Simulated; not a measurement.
Timings for LiSi2H5: PBE, CCSD(T) and more

LiSi2H5 has 8 atoms, and is taken here as neutral and with spin multiplicity 1. A run at the CCSD(T)/def2-TZVPP level (173 basis functions) took 9.0 s, on 2 threads of an Intel Xeon 6975P-C (Granite Rapids). Every run below took under ten seconds.

Neighbour distances: Si–Si 2.39 Å, Li–Si 2.46 to 2.51 Å, Si–H 1.49 to 1.57 Å, Li–H 1.86 to 1.94 Å. Single points, run with an electronic-structure code. Settings: def2-TZVPP (173 functions). Each run used 2 threads of an Intel Xeon 6975P-C (Granite Rapids).

Method     Energy (hartree)  Correlation energy (hartree)  HOMO–LUMO gap (eV)  Wall time  Notes
PBE-D4     −589.18734        –                             –                   1.1 s
r²SCAN-D4  −589.45361        –                             –                   1.9 s
B3LYP-D4   −589.57879        –                             –                   1.6 s
PBE0-D4    −589.25109        –                             4.55                1.4 s
ωB97M-V    −589.44531        –                             –                   5.5 s
CCSD(T)    −588.59601        −0.37721                      –                   9.0 s      10 frozen orbitals

At the same numerical settings on the same kind of machine, r²SCAN-D4 took about 1.8 times as long as PBE-D4, ωB97M-V about 5.2 times and CCSD(T) about 8.6 times.

The CCSD(T) run was launched with:
    dft run in.yaml --threads 2 --pin off --events-out ev --progress --plain --max-ram 4352MiB

Times are wall-clock times, each measured once on a host shared with other jobs, which makes it rough. The times of the program are those of a development build of December 2026. Unless noted, its times include a search for a lower state from other starts. Results belong to these settings; their convergence is not shown here.
